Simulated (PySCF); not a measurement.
# The cost of calculations on C8H10O2S

C8H10O2S (SMILES CCS(=O)(=O)c1ccccc1) has 21 atoms, and is taken here as neutral and with spin multiplicity 1. An NMR calculation at the PBE0/pcSseg-1 level (244 basis functions) finished in 32 s in PySCF, on 2 threads of an Intel Xeon at 2.6 GHz.

Neighbour distances: S–O 1.46 Å, C–S 1.78 to 1.80 Å, C–C 1.39 to 1.52 Å, C–H 1.09 to 1.10 Å. NMR calculations, run with PySCF 2.14.0 (with in-house routines). Settings: density fitting. Hardware for each run: 2 threads of an Intel Xeon at 2.6 GHz.

| Method | Basis | Mean C shielding (ppm) | Mean H shielding (ppm) | HOMO–LUMO gap (eV) | Wall time | Notes |
| --- | --- | --- | --- | --- | --- | --- |
| PBE0 | pcSseg-1 (244 functions) | 73.4 | 26.39 | 6.66 | 32 s | also field gradients |
| ωB97X-D | pcSseg-2 (543 functions) | 68.6 | 26.40 | 10.06 | 2.7 min |  |

No cost ratio is given, since the runs differ in settings.

Times are wall-clock times, each measured once on a shared host, where other jobs can slow it. The results hold for the settings shown, and need not be converged.
